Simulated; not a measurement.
# K7Ta8CO24 at 2 levels of theory: results, times and hardware

The system is a supercell of composition K7Ta8CO24 with a charge of +3 per cell. A run at the HSE06 level (40 atoms, 1×1×1 shifted k mesh) finished in 75 s, on 7 threads of an Arm Neoverse V2.

Starting cell: 40 atoms, edges of 7.971 Å, angles of 90°, 12.66 Å³ per atom. Relaxation of the atoms, run with an electronic-structure code. Further output: populations. Settings: plane waves to 420 eV with PAW; a 1×1×1 shifted k mesh; no spin polarisation; symmetry off. PBEsol took 91 s on 7 threads of an Arm Neoverse V2. Result: gap 2.43 eV.

Cell: 40 atoms, edges of 7.971 Å, angles of 90°, 12.66 Å³ per atom. Its atoms' positions may differ from those above. Single point with forces, populations and analysis of states, run with an electronic-structure code. Settings: plane waves to 420 eV with PAW; a 1×1×1 shifted k mesh; no spin polarisation; symmetry off. HSE06 took 75 s on 7 threads of an Arm Neoverse V2. Result: gap 3.92 eV, largest force 0.839 eV/Å.

The forces show that the atoms are well away from equilibrium.

The HSE06 run was launched with `dft run in.yaml --threads 7 --pin off --max-ram 13300MiB --runs-dir r --events-out ev --progress --plain`.

Times are wall-clock times, each measured once on a host shared with other jobs, which makes it rough. The program was a development build of December 2026, and later builds may differ in speed. Gaps lie between the cell's highest filled and lowest empty level on the k mesh. The 1×1×1 mesh is coarse, and a denser one would cost more. The results hold for the settings shown, and need not be converged.
